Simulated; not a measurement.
Timings for C3H7AlO: LDA, CCSD(T) and more

C3H7AlO (SMILES C=[CH][Al]([CH3])[OH]) has 12 atoms, and is taken here as neutral and with spin multiplicity 1. A run at the CCSD(T)/def2-TZVPP level (264 basis functions) finished in 1.8 min, on 4 threads of an AMD EPYC 7B13 (Zen 3). Every run below took under five minutes.

Neighbour distances include: Al–O 1.70 Å, Al–C 1.94 Å, C–C 1.34 Å, O–H 0.96 Å. Single points, computed with an electronic-structure code. Hardware for each run: 4 threads of an AMD EPYC 7B13 (Zen 3).

Method     Basis                       Energy (hartree)  Correlation energy (hartree)  HOMO–LUMO gap (eV)  Dipole (D)  Wall time  Notes
LDA        def2-TZVPP (264 functions)  −433.59631        –                             4.50                –           1.1 s
BLYP-D4    def2-TZVPP (264 functions)  −436.26603        –                             4.67                –           1.8 s
B97M-V     def2-TZVPP (264 functions)  −436.24105        –                             5.22                –           6.0 s
r²SCAN-D4  def2-TZVPP (264 functions)  −436.18184        –                             5.12                1.27        3.8 s      also forces
BHLYP-D4   def2-TZVPP (264 functions)  −436.21914        –                             8.98                –           2.8 s
HSE06-D4   def2-TZVPP (264 functions)  −435.96142        –                             6.08                –           2.8 s
PBE0-D4    def2-TZVPP (264 functions)  −435.97870        –                             6.86                –           2.7 s
B2PLYP     def2-TZVPP (264 functions)  −436.04452        –                             –                   –           4.4 s      9 frozen orbitals
MP2        def2-QZVPP (508 functions)  −435.49277        −0.87832                      –                   –           20 s       9 frozen orbitals
RPA@PBE    def2-TZVPP (264 functions)  −435.89893        −1.35171                      –                   –           6.5 s      9 frozen orbitals
CCSD(T)    def2-TZVPP (264 functions)  −435.49319        −0.89515                      –                   –           1.8 min    9 frozen orbitals

At the same numerical settings on the same kind of machine, B2PLYP/def2-TZVPP took about 3.8 times as long as LDA/def2-TZVPP, RPA@PBE/def2-TZVPP about 5.7 times and CCSD(T)/def2-TZVPP about 91 times. No ratio to LDA/def2-TZVPP is drawn for r²SCAN-D4/def2-TZVPP or MP2/def2-QZVPP, since the runs differ in settings.

The CCSD(T)/def2-TZVPP run was launched with:
    dft run in.yaml --threads 4 --pin off --events-out ev --progress --plain --max-ram 10444MiB

Times are wall-clock times, each measured once on a shared host, where other jobs can slow it. The program was a development build of December 2026, and later builds may differ in speed. Unless noted, its times include a search for a lower state from other starts. Results belong to these settings; their convergence is not shown here.
